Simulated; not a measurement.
# The cost of calculations on C2H6BeGe

C2H6BeGe has 10 atoms, and is taken here as neutral and with spin multiplicity 1. A run at the CCSD(T)/def2-TZVP level (165 basis functions) took 72 s, on 2 threads of an Arm Neoverse V1.

Neighbour distances include: Ge–C 1.97 to 2.30 Å, Be–Ge 2.20 Å, C–C 1.52 Å, Be–C 1.82 Å. Single points, computed with an electronic-structure code. Hardware for each run: 2 threads of an Arm Neoverse V1.
- r²SCAN-D4 (def2-SVP, 99 functions; no search from other starts): 2.1 s; energy −2171.11180 hartree
- HF (STO-3G, 39 functions): 0.20 s; energy −2144.44136 hartree

No ratio is drawn from the two times, since the runs differ in settings.

Another geometry was used too. Neighbour distances include: Ge–C 2.06 to 2.27 Å, Be–Ge 2.29 Å, C–C 1.50 Å, Be–C 1.87 Å. Single point, computed with an electronic-structure code. Settings: def2-TZVP (165 functions). CCSD(T) (11 frozen orbitals) took 72 s on 2 threads of an Arm Neoverse V1. Result: energy −2169.92850 hartree, correlation energy −0.73329 hartree.

The CCSD(T)/def2-TZVP run was launched with `dft run input.yaml --threads 2 --pin off --max-ram 4350MiB --events-out events.jsonl --progress --plain --runs-dir runs`.

Each time is the wall time of a single run on a shared host, where other jobs can slow it. The times of the program are those of a development build of December 2026. Unless noted, its times include a search for a lower state from other starts. The results hold for the settings shown, and need not be converged.
